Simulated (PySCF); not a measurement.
# C8H6S: results and run times by method

C8H6S (SMILES c1ccc2cscc2c1) has 15 atoms, and is taken here as neutral and with spin multiplicity 1. An NMR calculation at the PBE0/pcSseg-1 level (190 basis functions) took 36 s in PySCF, on 1 thread of an Intel Xeon at 2.6 GHz. Every run below took under a minute.

Neighbour distances: C–S 1.71 Å, C–C 1.36 to 1.44 Å, C–H 1.07 to 1.08 Å. NMR calculations with field gradients and a triplet excitation, computed with PySCF 2.14.0 (with in-house routines). Settings: density fitting. Each one ran with 1 thread of an Intel Xeon at 2.6 GHz.

| Method | Basis | Mean C shielding (ppm) | Mean H shielding (ppm) | HOMO–LUMO gap (eV) | Wall time |
| --- | --- | --- | --- | --- | --- |
| BLYP | 6-31G* (142 functions) | 72.7 | 25.40 | 2.73 | 36 s |
| PBE0 | pcSseg-1 (190 functions) | 55.9 | 24.09 | 4.35 | 36 s |

No ratio is drawn from the two times, since the runs differ in settings.

Times are wall-clock times, each measured once on a shared host, where other jobs can slow it. The results hold for the settings shown, and need not be converged.
